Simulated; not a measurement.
# What r²SCAN and CCSD(T) cost for C6H10O2

C6H10O2 (SMILES CC1=COC(CO)C1) has 18 atoms, and is taken here as neutral and with spin multiplicity 1. A run at the CCSD(T)/def2-SVP level (162 basis functions) took 71 s, on 4 threads of an Arm Neoverse V1. Every run below took under five minutes.

Neighbour distances: C–O 1.37 to 1.45 Å, C–C 1.34 to 1.54 Å, O–H 0.97 Å, C–H 1.09 to 1.11 Å. Single points, computed with an electronic-structure code. Hardware for each run: 4 threads of an Arm Neoverse V1.

| Method | Basis | Energy (hartree) | Correlation energy (hartree) | Wall time | Notes |
| --- | --- | --- | --- | --- | --- |
| MP2 | def2-TZVPP (388 functions) | −384.34480 | −1.47119 | 14 s | 8 frozen orbitals |
| CCSD(T) | def2-SVP (162 functions) | −383.73434 | −1.29813 | 71 s | 8 frozen orbitals |

No ratio is drawn from the two times, since the runs differ in settings.

Another geometry was used too. Neighbour distances: C–O 1.37 to 1.43 Å, C–C 1.33 to 1.54 Å, O–H 0.97 Å, C–H 1.07 to 1.10 Å. Single point, run with an electronic-structure code. Settings: def2-SVP (162 functions); no search from other starts. r²SCAN-D4 took 2.5 s on 4 threads of an Arm Neoverse V1. Result: energy −384.57247 hartree.

The CCSD(T)/def2-SVP run was launched with `dft run input.yaml --threads 4 --pin off --max-ram 8700MiB --events-out events.jsonl --progress --plain --runs-dir runs`.

Each time is the wall time of a single run on a host shared with other jobs, which makes it rough. The times of the program are those of a development build of December 2026. Unless noted, its times include a search for a lower state from other starts. Results belong to these settings; their convergence is not shown here.
